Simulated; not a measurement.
What PBE and PBE0 cost for AlBr3

AlBr3 has 4 atoms, and is taken here with a charge of +1 and with spin multiplicity 2. A run at the PBE0-D4/def2-SVP level (114 basis functions) finished in 2.7 s, on 4 threads of an Intel Xeon Platinum 8375C (Ice Lake).

Neighbour distances: Al–Br 2.16 to 2.28 Å. Single points, computed with an electronic-structure code. Settings: unrestricted. Each one ran with 4 threads of an Intel Xeon Platinum 8375C (Ice Lake).

Method     Basis                     Energy (hartree)  Wall time  Notes
LDA        def2-TZVPP                −7953.01861       11 s
PBE-D4     def2-TZVPP                −7963.45184       13 s
r²SCAN-D4  def2-TZVPP                −7964.67059       27 s
B3LYP-D4   def2-TZVPP                −7964.84571       5.8 s
PBE0-D4    def2-SVP (114 functions)  −7962.71058       2.7 s
ωB97M-V    def2-TZVPP                −7964.28871       19 s
B2PLYP     def2-TZVPP                −7963.46956       9.9 s      32 frozen orbitals

No ratio to PBE-D4/def2-TZVPP is drawn for the higher levels, because of different settings or searches for a lower state.

The PBE0-D4/def2-SVP run was launched with:
    dft run input.yaml --threads 4 --pin off --max-ram 10240MiB --backend cpu --events-out ev --progress --plain --runs-dir out

Times are wall-clock times, each measured once on a shared host, where other jobs can slow it. The times of the program are those of a development build of December 2026. Unless noted, its times include a search for a lower state from other starts. The results hold for the settings shown, and need not be converged.
